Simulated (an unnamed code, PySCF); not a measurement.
GeS at 15 levels of theory: results, times and hardware

GeS has 2 atoms, and is taken here with a charge of +1 and with spin multiplicity 2. A run at the CCSDT(Q)/cc-pVTZ level (77 basis functions) finished in 2.6 min in the unnamed code, on 1 thread of an Arm Neoverse V1.

Neighbour distances: Ge–S 2.27 Å. Single points, computed with the unnamed code. Settings: unrestricted. Each run used 1 thread of an Arm Neoverse V1.

Method    Basis                       Energy (hartree)  Correlation energy (hartree)  Wall time  Notes
BLYP      cc-pVTZ (77 functions)      −2474.99595       –                             7.5 s
PBE       cc-pVTZ (77 functions)      −2474.43677       –                             7.5 s
r²SCAN    cc-pVTZ (77 functions)      −2474.87313       –                             21 s
HF        cc-pVTZ (77 functions)      −2472.66945       –                             8.5 s
B3LYP     cc-pVTZ (77 functions)      −2474.98324       –                             11 s
PBE0      cc-pVTZ (77 functions)      −2474.51413       –                             11 s
ωB97M-V   cc-pVTZ (77 functions)      −2474.78593       –                             35 s
PBE-QIDH  cc-pVTZ (77 functions)      −2474.04056       –                             20 s       19 frozen orbitals
MP2       aug-cc-pVDZ (63 functions)  −2472.76928       −0.18167                      15 s       14 frozen orbitals
RPA@PBE   cc-pVTZ (77 functions)      −2473.02539       −0.39134                      12 s       19 frozen orbitals
CCSD(T)   cc-pVTZ (77 functions)      −2472.91480       −0.24535                      56 s       19 frozen orbitals
CCSDT(Q)  cc-pVTZ (77 functions)      −2472.91750       −0.24805                      2.6 min    19 frozen orbitals

No ratio to PBE/cc-pVTZ is drawn for the higher levels, because of different settings or searches for a lower state. CCSDT(Q)/cc-pVTZ lies 2.70 millihartree below CCSD(T)/cc-pVTZ.

Another geometry was used too. Neighbour distances: Ge–S 2.01 Å. Single points, run with PySCF 2.14.0. Settings: STO-6G (27 functions); unrestricted. Each one ran with 1 thread of an Arm Neoverse V1.

Method   Energy (hartree)  Correlation energy (hartree)  Notes
PBE      −2461.59138       –
r²SCAN   −2462.21117       –
PBE0     −2461.76456       –
B2PLYP   −2461.63229       –                             14 frozen orbitals
MP2      −2460.27692       −0.09310                      14 frozen orbitals
CISD     −2460.28501       −0.10119                      14 frozen orbitals
CCSD(T)  −2460.30190       −0.11808                      14 frozen orbitals
CCSDT    −2460.30431       −0.12049                      14 frozen orbitals

CCSDT lies 2.41 millihartree below CCSD(T). The T1 diagnostic reaches 0.051, so coupled cluster is less dependable here than usual.

The CCSDT(Q)/cc-pVTZ run was launched with:
    dft run in.yaml --threads 1 --pin off --events-out ev --progress --plain --max-ram 2393MiB

Times are wall-clock times, each measured once on a host shared with other jobs, which makes it rough. The times of the unnamed code are those of a development build of December 2026. Unless noted, its times include a search for a lower state from other starts. Results belong to these settings; their convergence is not shown here.
